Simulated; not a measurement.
The cost of calculations on CH8BNO3

CH8BNO3 has 14 atoms, and is taken here with a charge of −1 and with spin multiplicity 2. A run at the PBE0/def2-SVPD level (193 basis functions) needed 8.1 s, on 2 threads of an Arm Neoverse V1. Every run below took under ten seconds.

Neighbour distances include: C–N 1.46 Å, B–O 1.42 to 1.44 Å, B–N 1.72 Å, O–H 0.96 Å. Single point, run with an electronic-structure code. Settings: def2-SVPD (193 functions); unrestricted; no search from other starts. PBE0 took 8.1 s on 2 threads of an Arm Neoverse V1. Result: energy −347.70534 hartree.

Another geometry was used too. Neighbour distances include: C–N 1.46 Å, B–O 1.43 Å, B–N 1.70 Å, O–H 0.96 Å. Single point, run with an electronic-structure code. Settings: STO-3G (38 functions); unrestricted. r²SCANh took 3.8 s on 4 threads of an Arm Neoverse V2. Result: energy −343.05412 hartree.

The PBE0/def2-SVPD run was launched with:
    dft run input.yaml --threads 2 --pin off --max-ram 5220MiB --events-out events.jsonl --progress --plain --runs-dir runs

Each time is the wall time of a single run on a shared host, where other jobs can slow it. The program was a development build of December 2026, and later builds may differ in speed. Unless noted, its times include a search for a lower state from other starts. The results hold for the settings shown, and need not be converged.
